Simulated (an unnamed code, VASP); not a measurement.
How long does HSE06 take for ZnSnSb2?

The system is a crystal of composition ZnSnSb2. A run at the HSE06 level (4 atoms, 4×4×4 k mesh) finished in 2.8 min in the unnamed code, on 2 threads of an Arm Neoverse V1.

Cell: 4 atoms, space group P-4m2, edges of 4.488, 4.488 and 6.271 Å, angles of 90°, 31.57 Å³ per atom. Single points with forces and stress, computed with the unnamed code. Settings: no spin polarisation.

Method  Basis        k mesh  Gap (eV)  Pressure (GPa)  Largest force (eV/Å)  Wall time  Hardware                    Notes
PBE     PAW, 420 eV  6×6×4   none      1.6             0.070                 17 s       2 threads, Arm Neoverse V1  also bands on a path and fields on a grid
r²SCAN  PAW, 500 eV  4×4×4   none      0.1             0.001                 9.3 s      4 threads, Arm Neoverse N1
HSE06   PAW, 420 eV  4×4×4   0.14      0.1             0.201                 2.8 min    2 threads, Arm Neoverse V1  also bands on a path
PBE0    PAW, 420 eV  4×4×4   0.73      0.0             0.219                 2.2 min    2 threads, Arm Neoverse V1

No ratio to PBE is drawn for r²SCAN, HSE06 or PBE0, since the runs differ in hardware or settings.

Starting cell: 4 atoms, space group P-4m2, edges of 4.466, 4.466 and 6.222 Å, angles of 90°, 31.03 Å³ per atom. Relaxation of cell and atoms, run with VASP 6.6.1. Settings: plane waves to 550 eV with PAW (Sb, Sn_d, Zn); a 6×6×4 k mesh; no spin polarisation; r²SCAN+rVV10. Result: relaxed volume 31.21 Å³/atom, no gap.

Starting cell: 4 atoms, space group P-4m2, edges of 4.488, 4.488 and 6.271 Å, angles of 90°, 31.57 Å³ per atom. Relaxation of cell and atoms, computed with the unnamed code. Settings: plane waves to 420 eV with PAW; a 4×4×4 k mesh; no spin polarisation. HSE06 took 6.9 min on 2 threads of an Arm Neoverse V1. Result: relaxed volume 31.69 Å³/atom, gap 0.18 eV.

The HSE06 (single point) run was launched with:
    dft run input.yaml --threads 2 --pin off --max-ram 2211MiB --backend cpu --events-out ev --progress --plain --runs-dir out

Times are wall-clock times, each measured once on a shared host, where other jobs can slow it. The unnamed code was a development build of December 2026, and later builds may differ in speed. Gaps are read on the k mesh, which can miss the band edges. Results belong to these settings; their convergence is not shown here.
